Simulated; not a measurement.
NaZn95O96 at 3 levels of theory: results, times and hardware

The system is a supercell of composition NaZn95O96 with a charge of −1 per cell. A run at the HSE06 level (192 atoms, 1×1×1 shifted k mesh) finished in 3.8 min, on one NVIDIA GB300 GPU and 32 threads of an Arm Neoverse V2. Every run below took under five minutes.

Cell: 192 atoms, edges of 12.920, 16.783 and 10.429 Å, angles of 90°, 11.78 Å³ per atom. Single points with forces, populations and analysis of states, computed with an electronic-structure code. Settings: a 1×1×1 shifted k mesh; no spin polarisation; symmetry off.

Method  Basis        Gap (eV)  Largest force (eV/Å)  Wall time  Hardware
PBE     PAW, 420 eV  1.56      0.156                 26 s       1 × NVIDIA H100 + 4 threads, AMD EPYC 7R13 (Zen 3)
r²SCAN  PAW, 500 eV  1.94      0.029                 19 s       1 × NVIDIA GB300 + 32 threads, Arm Neoverse V2
HSE06   PAW, 420 eV  3.17      0.063                 3.8 min    1 × NVIDIA GB300 + 32 threads, Arm Neoverse V2

No ratio to PBE is drawn for r²SCAN or HSE06, since the runs differ in hardware or settings. The gap is 1.61 eV wider with HSE06 than with PBE.

The HSE06 run was launched with:
    dft run in.yaml --threads 32 --pin off --max-ram 171000MiB --runs-dir r --events-out ev --progress --plain --backend cuda --devices 0,

Each time is the wall time of a single run on a shared host, where other jobs can slow it. Other jobs may have used the GPU too. The program was a development build of December 2026, and later builds may differ in speed. Gaps lie between the cell's highest filled and lowest empty level on the k mesh. Results belong to these settings; their convergence is not shown here.
